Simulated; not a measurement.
# How long does r²SCAN take for SiSbNH4?

SiSbNH4 (SMILES [SiH2]=[N][SbH2]) has 7 atoms, and is taken here as neutral and with spin multiplicity 1. A run at the r²SCAN-D4/def2-SVP level (78 basis functions) took 5.4 s, on 1 thread of an AMD EPYC (Zen 3). Every run below took under ten seconds.

Neighbour distances: Sb–N 2.01 Å, Si–N 1.61 Å, Sb–H 1.70 to 1.72 Å, Si–H 1.45 to 1.47 Å. Single points, run with an electronic-structure code. Hardware for each run: 1 thread of an AMD EPYC (Zen 3).

| Method | Basis | Energy (hartree) | Wall time | Notes |
| --- | --- | --- | --- | --- |
| r²SCAN-D4 | def2-SVP (78 functions) | −586.73018 | 5.4 s | no search from other starts; core potential |
| HF | STO-3G (45 functions) | −6592.93105 | 1.6 s |  |

No cost ratio is given, since the runs differ in settings.

The r²SCAN-D4/def2-SVP run was launched with `dft run input.yaml --threads 1 --pin off --max-ram 2610MiB --events-out events.jsonl --progress --plain --runs-dir runs`.

Times are wall-clock times, each measured once on a host shared with other jobs, which makes it rough. The program was a development build of December 2026, and later builds may differ in speed. Unless noted, its times include a search for a lower state from other starts. Results belong to these settings; their convergence is not shown here.
